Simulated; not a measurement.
# HgSb2O6: results and run times by method

The system is a crystal of composition HgSb2O6. A run at the r²SCAN level (9 atoms, 4×4×4 k mesh) took 4.0 s, on 1 thread of an AMD EPYC 9R45 (Zen 5). Every run below took under a minute.

Starting cell: 9 atoms, space group P-31m, edges of 5.298, 5.298 and 4.924 Å, angles of 90°, 90° and 120°, 13.30 Å³ per atom. Relaxation of cell and atoms, computed with an electronic-structure code. Settings: plane waves to 420 eV with PAW; a 6×6×6 k mesh; no spin polarisation. PBE-D3(BJ) took 37 s on 2 threads of an Intel Xeon Platinum 8259CL (Cascade Lake). Result: relaxed volume 13.49 Å³/atom, gap 0.54 eV.

Another cell: 9 atoms, space group P-31m, edges of 5.204, 5.204 and 5.280 Å, angles of 90°, 90° and 60°, 13.76 Å³ per atom. Single point with forces and stress, run with an electronic-structure code. Settings: plane waves to 500 eV with PAW; a 4×4×4 k mesh; no spin polarisation. r²SCAN took 4.0 s on 1 thread of an AMD EPYC 9R45 (Zen 5). Result: gap 1.44 eV, pressure 5.4 GPa, largest force 1.394 eV/Å.

The forces show that the atoms are well away from equilibrium.

The r²SCAN run was launched with `dft run input.yaml --threads 1 --pin off --max-ram 2560MiB --backend cpu --events-out ev --progress --plain --runs-dir out`.

Each time is the wall time of a single run on a host shared with other jobs, which makes it rough. The times of the program are those of a development build of December 2026. Gaps are read on the k mesh, which can miss the band edges. The results hold for the settings shown, and need not be converged.
